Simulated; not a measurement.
# Timings for C3H8Ge: r²SCAN and B2PLYP

C3H8Ge (SMILES CC=[CH][GeH3]) has 12 atoms, and is taken here as neutral and with spin multiplicity 3, which need not be its ground state. A run at the B2PLYP/def2-SVP level (114 basis functions) finished in 4.2 s, on 4 threads of an Arm Neoverse V1. Every run below took under ten seconds.

Neighbour distances: Ge–C 1.94 Å, C–C 1.33 to 1.50 Å, Ge–H 1.49 to 1.50 Å, C–H 1.08 to 1.09 Å. Single point, run with an electronic-structure code. Settings: def2-SVP (114 functions); unrestricted; no search from other starts. r²SCAN-D4 took 4.8 s on 2 threads of an Intel Xeon Platinum 8259CL (Cascade Lake). Result: energy −2195.51961 hartree.

Another geometry was used too. Neighbour distances: Ge–C 1.93 Å, C–C 1.33 to 1.49 Å, Ge–H 1.54 Å, C–H 1.09 Å. Single point, computed with an electronic-structure code. Settings: def2-SVP (114 functions); unrestricted. B2PLYP (12 frozen orbitals) took 4.2 s on 4 threads of an Arm Neoverse V1. Result: energy −2195.06446 hartree.

The B2PLYP run was launched with `dft run in.yaml --threads 4 --pin off --events-out ev --progress --plain --max-ram 10444MiB`.

Times are wall-clock times, each measured once on a host shared with other jobs, which makes it rough. The times of the program are those of a development build of December 2026. Unless noted, its times include a search for a lower state from other starts. Results belong to these settings; their convergence is not shown here.
